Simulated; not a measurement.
# Cs2I3 at 8 levels of theory: results, times and hardware

Cs2I3 has 5 atoms, and is taken here with a charge of −1 and with spin multiplicity 1. A run at the CCSD(T)/def2-SVPD level (159 basis functions) took 73 s, on 4 threads of an Intel Xeon at 2.6 GHz, building on an earlier run. Every run below took under five minutes.

Neighbour distances: Cs–Cs 5.01 Å, Cs–I 3.57 to 3.91 Å. Single points, computed with an electronic-structure code. Settings: no search from other starts; core potential; started from an earlier run. Hardware for each run: 4 threads of an Intel Xeon at 2.6 GHz.

| Method | Basis | Energy (hartree) | Correlation energy (hartree) | HOMO–LUMO gap (eV) | Wall time | Notes |
| --- | --- | --- | --- | --- | --- | --- |
| PBE-D4 | def2-TZVPD (241 functions) | −933.76694 | – | 1.93 | 3.9 s | also forces |
| r²SCAN-D4 | def2-TZVPD (241 functions) | −934.16945 | – | 2.68 | 5.5 s |  |
| BHLYP-D4 | def2-TZVPD (241 functions) | −933.55552 | – | 4.39 | 7.0 s |  |
| PBE0-D4 | def2-TZVPD (241 functions) | −933.83935 | – | 3.33 | 5.5 s |  |
| r²SCANh-D4 | def2-TZVPD (241 functions) | −934.12764 | – | 3.12 | 7.5 s |  |
| B2PLYP | def2-TZVPD (241 functions) | −933.13643 | – | – | 9.5 s | 12 frozen orbitals |
| MP2 | def2-TZVPD (241 functions) | −931.78660 | −1.72287 | – | 5.5 s | 12 frozen orbitals |
| CCSD(T) | def2-SVPD (159 functions) | −930.56428 | −0.51767 | – | 73 s | 12 frozen orbitals |

No ratio to PBE-D4/def2-TZVPD is drawn for the higher levels, since the runs differ in settings.

The CCSD(T)/def2-SVPD run was launched with `dft run in.yaml --threads 4 --pin off --events-out ev --progress --plain --max-ram 4787MiB`.

Each time is the wall time of a single run on a host shared with other jobs, which makes it rough. The times of the program are those of a development build of December 2026. Results belong to these settings; their convergence is not shown here.
